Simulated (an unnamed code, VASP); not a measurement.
What r²SCAN cost for SnH2

The system is a crystal of composition SnH2. A relaxation of cell and atoms at the r²SCAN level (3 atoms, 16×16×16 k mesh) needed 1.7 min in the unnamed code, on 1 thread of a virtual AMD Turin (Zen 5).

Starting cell: 3 atoms, space group I4/mmm, edges of 3.680 Å, angles of 116.3°, 116.3° and 96.5°, 12.31 Å³ per atom. Relaxation of cell and atoms, computed with the unnamed code. Settings: plane waves to 500 eV with PAW; a 16×16×16 k mesh; no spin polarisation. r²SCAN took 1.7 min on 1 thread of a virtual AMD Turin (Zen 5). Result: relaxed volume 12.69 Å³/atom, no gap.

Starting cell: 3 atoms, space group I4/mmm, edges of 3.650 Å, angles of 118.1°, 118.1° and 93.2°, 11.76 Å³ per atom. Relaxation of cell and atoms, run with VASP 6.6.1. Settings: plane waves to 500 eV with PAW (H, Sn_d); a 5×5×5 k mesh; no spin polarisation; PBE, with 1 MPI rank on an AMD EPYC (Zen 5). Result: relaxed volume 12.32 Å³/atom, no gap.

The r²SCAN run was launched with:
    dft run input.yaml --threads 1 --pin off --max-ram 2560MiB --backend cpu --events-out ev --progress --plain --runs-dir out

Each time is the wall time of a single run on a shared host, where other jobs can slow it. The times of the unnamed code are those of a development build of December 2026. The 5×5×5 mesh is coarse. The results hold for the settings shown, and need not be converged.
